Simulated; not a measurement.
CH4Sn at 4 levels of theory: results, times and hardware

CH4Sn has 6 atoms, and is taken here with a charge of −1 and with spin multiplicity 2. A run at the CCSD(T)/def2-SVPD level (84 basis functions) finished in 14 s, on 1 thread of an Intel Xeon Platinum 8488C (Sapphire Rapids). Every run below took under a minute.

Neighbour distances: Sn–C 2.31 Å, Sn–H 1.83 Å, C–H 1.10 Å. Single points, computed with an electronic-structure code. Settings: unrestricted; core potential. Each one ran with 1 thread of an Intel Xeon Platinum 8488C (Sapphire Rapids).

Method   Basis                        Energy (hartree)  Correlation energy (hartree)  Wall time  Notes
PBE0     def2-TZVPD (129 functions)   −254.77971        –                             4.2 s      also forces
MP2      def2-TZVPPD (161 functions)  −254.05966        −0.51144                      4.8 s      5 frozen orbitals
CCSD(T)  def2-SVPD (84 functions)     −253.81242        −0.31794                      14 s       5 frozen orbitals

No ratio to PBE0/def2-TZVPD is drawn for MP2/def2-TZVPPD or CCSD(T)/def2-SVPD, since the runs differ in settings. The highest filled level lies above zero in at least one run, where the extra charge is then held only by the finite basis.

Another geometry was used too. Neighbour distances: Sn–C 2.31 Å, Sn–H 1.90 Å, C–H 1.09 to 1.10 Å. Single point, run with an electronic-structure code. Settings: def2-SVPD (84 functions); unrestricted; no search from other starts; core potential. r²SCAN-D4 took 2.0 s on 1 thread of an Intel Xeon Platinum 8488C (Sapphire Rapids). Result: energy −254.82609 hartree.

The CCSD(T)/def2-SVPD run was launched with:
    dft run input.yaml --threads 1 --pin off --max-ram 2610MiB --events-out events.jsonl --progress --plain --runs-dir runs

Each time is the wall time of a single run on a shared host, where other jobs can slow it. The times of the program are those of a development build of December 2026. Unless noted, its times include a search for a lower state from other starts. The results hold for the settings shown, and need not be converged.
